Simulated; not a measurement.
# What PBE and CCSDT(Q) cost for FeH

FeH has 2 atoms, and is taken here with a charge of +1 and with spin multiplicity 5, which need not be its ground state. A run at the CCSDT(Q)/def2-SVP level (36 basis functions) needed 46 s, on 1 thread of an AMD EPYC. Every run below took under a minute.

Neighbour distances: Fe–H 1.57 Å. Single points, computed with an electronic-structure code. Settings: def2-SVP (36 functions); unrestricted. Each run used 1 thread of an AMD EPYC.

| Method | Energy (hartree) | Correlation energy (hartree) | Wall time | Notes |
| --- | --- | --- | --- | --- |
| PBE | −1263.54104 | – | 17 s |  |
| r²SCAN | −1263.77104 | – | 26 s |  |
| HF | −1262.56096 | – | 4.5 s |  |
| B3LYP | −1263.82548 | – | 15 s |  |
| PBE0 | −1263.57079 | – | 14 s |  |
| ωB97M-V | −1263.71528 | – | 30 s |  |
| B2PLYP | −1263.49444 | – | 19 s | 9 frozen orbitals |
| RPA@PBE | −1262.76494 | −0.24727 | 19 s | 9 frozen orbitals |
| CCSD(T) | −1262.68862 | −0.12766 | 31 s | 9 frozen orbitals |
| BCCD(T) | −1262.68861 | −0.12765 | 22 s | 9 frozen orbitals |
| CCSDT(Q) | −1262.68902 | −0.12806 | 46 s | 9 frozen orbitals |

No ratio to PBE is drawn for the higher levels, because of searches for a lower state. CCSDT(Q) lies 0.40 millihartree below CCSD(T). The T1 diagnostic reaches 0.046, so coupled cluster is less dependable here than usual. A busy host probably lengthened the runs of CCSD(T) and CCSDT(Q).

The CCSDT(Q) run was launched with `dft run in.yaml --threads 1 --pin off --events-out ev --progress --plain --max-ram 2393MiB`.

Each time is the wall time of a single run on a host shared with other jobs, which makes it rough. The program was a development build of December 2026, and later builds may differ in speed. Unless noted, its times include a search for a lower state from other starts. Results belong to these settings; their convergence is not shown here.
